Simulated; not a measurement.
# How long does r²SCAN take for C3H4AlGa?

C3H4AlGa has 9 atoms, and is taken here as neutral and with spin multiplicity 1. A run at the r²SCAN-D4/def2-SVP level (112 basis functions) finished in 8.5 s, on 2 threads of an Intel Xeon at 2.5 GHz (Skylake/Cascade Lake). Every run below took under a minute.

Neighbour distances include: Ga–C 2.15 Å, Al–C 1.97 to 2.11 Å, C–C 1.29 to 1.83 Å, Al–H 1.55 to 1.56 Å. Single points, computed with an electronic-structure code. Hardware for each run: 2 threads of an Intel Xeon at 2.5 GHz (Skylake/Cascade Lake).
- r²SCAN-D4 (def2-SVP, 112 functions; no search from other starts): 8.5 s; energy −2283.36268 hartree
- HF (STO-3G, 46 functions): 15 s; energy −2254.22242 hartree

No ratio is drawn from the two times, since the runs differ in settings. A busy host probably lengthened the run of HF/STO-3G.

The r²SCAN-D4/def2-SVP run was launched with `dft run input.yaml --threads 2 --pin off --max-ram 4350MiB --events-out events.jsonl --progress --plain --runs-dir runs`.

Each time is the wall time of a single run on a host shared with other jobs, which makes it rough. The times of the program are those of a development build of December 2026. Unless noted, its times include a search for a lower state from other starts. The results hold for the settings shown, and need not be converged.
